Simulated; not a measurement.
In32P32: results and run times by method

The system is a supercell of composition In32P32. A run at the HSE06 level (64 atoms, 1×1×1 shifted k mesh) took 27 s, on one NVIDIA GB200 GPU and 8 threads of an Arm Neoverse V2. Every run below took under a minute.

Cell: 64 atoms, edges of 11.756 Å, angles of 90°, 25.39 Å³ per atom. Single points with forces, populations and analysis of states, run with an electronic-structure code. Settings: a 1×1×1 shifted k mesh; no spin polarisation; symmetry off. Each one ran with one NVIDIA GB200 GPU and 8 threads of an Arm Neoverse V2.

Method  Basis        Gap (eV)  Largest force (eV/Å)  Wall time
r²SCAN  PAW, 500 eV  0.37      0.076                 5.5 s
HSE06   PAW, 420 eV  0.77      0.113                 27 s

No ratio is drawn from the two times, since the runs differ in settings.

The HSE06 run was launched with:
    dft run in.yaml --threads 8 --pin off --max-ram 118750MiB --runs-dir r --events-out ev --progress --plain --backend cuda --devices 0, --max-vram 170GiB

Times are wall-clock times, each measured once on a shared host, where other jobs can slow it. Other jobs may have used the GPU too. The times of the program are those of a development build of December 2026. Gaps lie between the cell's highest filled and lowest empty level on the k mesh. Results belong to these settings; their convergence is not shown here.
